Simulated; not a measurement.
What HF and r²SCAN cost for C5H4ClNSi

C5H4ClNSi (SMILES N#CC1=C[SiH2]C=C1Cl) has 12 atoms, and is taken here as neutral and with spin multiplicity 1. A run at the r²SCAN-D4/def2-SVP level (140 basis functions) finished in 10 s, on 2 threads of an Intel Xeon at 2.5 GHz (Skylake/Cascade Lake). Every run below took under a minute.

Neighbour distances include: C–Cl 1.73 Å, Si–C 1.88 to 1.89 Å, C–N 1.15 Å, C–C 1.34 to 1.47 Å. Single points, run with an electronic-structure code. Each run used 2 threads of an Intel Xeon at 2.5 GHz (Skylake/Cascade Lake).

Method     Basis                     Energy (hartree)  HOMO–LUMO gap (eV)  Wall time  Notes
r²SCAN-D4  def2-SVP (140 functions)  −996.70834        3.16                10 s       no search from other starts
HF         STO-3G (52 functions)     −983.21667        –                   2.8 s

No cost ratio is given, since the runs differ in settings. A busy host probably lengthened the run of HF/STO-3G.

The r²SCAN-D4/def2-SVP run was launched with:
    dft run input.yaml --threads 2 --pin off --max-ram 5220MiB --events-out events.jsonl --progress --plain --runs-dir runs

Times are wall-clock times, each measured once on a shared host, where other jobs can slow it. The program was a development build of December 2026, and later builds may differ in speed. Unless noted, its times include a search for a lower state from other starts. The results hold for the settings shown, and need not be converged.
